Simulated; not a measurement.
# Timings for In33As31: PBEsol and HSE06

The system is a supercell of composition In33As31 with a charge of −2 per cell. A run at the HSE06 level (64 atoms, 1×1×1 shifted k mesh) took 80 s, on one NVIDIA GB300 GPU and 8 threads of an Arm Neoverse V2.

Cell: 64 atoms, edges of 12.175 Å, angles of 90°, 28.20 Å³ per atom. Single point with forces, populations and analysis of states, run with an electronic-structure code. Settings: plane waves to 420 eV with PAW; a 1×1×1 shifted k mesh; no spin polarisation; symmetry off. HSE06 took 80 s on one NVIDIA GB300 GPU and 8 threads of an Arm Neoverse V2. Result: largest force 0.078 eV/Å.

At one k point in this cell, the results of HSE06 may be off.

Starting cell: 64 atoms, edges of 12.175 Å, angles of 90°, 28.20 Å³ per atom. Its atoms' positions may differ from those above. Relaxation of the atoms, run with an electronic-structure code. Further output: populations. Settings: plane waves to 420 eV with PAW; a 1×1×1 shifted k mesh; no spin polarisation; symmetry off. PBEsol took 10 s on one NVIDIA GB300 GPU and 8 threads of an Arm Neoverse V2. Result: gap 0.59 eV.

The HSE06 run was launched with `dft run in.yaml --threads 8 --pin off --max-ram 118750MiB --runs-dir r --events-out ev --progress --plain --backend cuda --devices 0,`.

Times are wall-clock times, each measured once on a shared host, where other jobs can slow it. Other jobs may have used the GPU too. The times of the program are those of a development build of December 2026. Gaps lie between the cell's highest filled and lowest empty level on the k mesh. The results hold for the settings shown, and need not be converged.
